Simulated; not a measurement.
# What PBE and RPA@PBE cost for CHGa2

CHGa2 has 4 atoms, and is taken here as neutral and with spin multiplicity 6, which need not be its ground state. A run at the RPA@PBE/cc-pVTZ level (130 basis functions) needed 11 s, on one NVIDIA H100 GPU and 2 threads of an AMD EPYC 7R13 (Zen 3).

Neighbour distances: Ga–Ga 2.66 Å, Ga–C 1.97 Å, Ga–H 1.83 Å. Single points, run with an electronic-structure code.

| Method | Basis | Energy (hartree) | Correlation energy (hartree) | Wall time | Hardware | Notes |
| --- | --- | --- | --- | --- | --- | --- |
| PBE | cc-pVTZ (130 functions) | −3887.57121 | – | 10 s | 1 × NVIDIA H100 + 2 threads, AMD EPYC 7R13 (Zen 3) | unrestricted |
| r²SCAN | cc-pVTZ (130 functions) | −3888.16332 | – | 9.5 s | 1 × NVIDIA H100 + 2 threads, AMD EPYC 7R13 (Zen 3) | unrestricted |
| HF | cc-pVTZ (130 functions) | −3884.81381 | – | 35 s | 1 thread, AMD EPYC 7R13 (Zen 3) | unrestricted |
| B3LYP | cc-pVTZ (130 functions) | −3888.30118 | – | 6.0 s | 1 × NVIDIA H100 + 2 threads, AMD EPYC 7R13 (Zen 3) | unrestricted |
| PBE0 | cc-pVTZ (130 functions) | −3887.64734 | – | 8.5 s | 1 × NVIDIA H100 + 2 threads, AMD EPYC 7R13 (Zen 3) | unrestricted |
| ωB97M-V | cc-pVTZ (130 functions) | −3887.96522 | – | 12 s | 1 × NVIDIA H100 + 2 threads, AMD EPYC 7R13 (Zen 3) | unrestricted |
| B2PLYP | cc-pVTZ (130 functions) | −3887.33074 | – | 10 s | 1 × NVIDIA H100 + 2 threads, AMD EPYC 7R13 (Zen 3) | 29 frozen orbitals; unrestricted |
| MP2 | cc-pVDZ (73 functions) | −3884.80966 | −0.14676 | 16 s | 1 thread, Arm Neoverse V1 | 29 frozen orbitals; unrestricted; also forces |
| RPA@PBE | cc-pVTZ (130 functions) | −3885.17030 | −0.43770 | 11 s | 1 × NVIDIA H100 + 2 threads, AMD EPYC 7R13 (Zen 3) | 29 frozen orbitals; unrestricted |
| SC-NEVPT2(7,7) | STO-3G (42 functions) | −3839.85129 | – | 47 s | 1 thread, Arm Neoverse V1 | frozen core; restricted open-shell; also forces |

No ratio to PBE/cc-pVTZ is drawn for the higher levels, because of different hardware or settings or searches for a lower state.

The RPA@PBE/cc-pVTZ run was launched with `dft run in.yaml --threads 2 --pin off --events-out ev --progress --plain --max-ram 24576MiB --backend cuda --devices 0, --max-vram 18GiB`.

Each time is the wall time of a single run on a host shared with other jobs, which makes it rough. Other jobs may have used the GPU too. The program was a development build of December 2026, and later builds may differ in speed. Unless noted, its times include a search for a lower state from other starts. The results hold for the settings shown, and need not be converged.
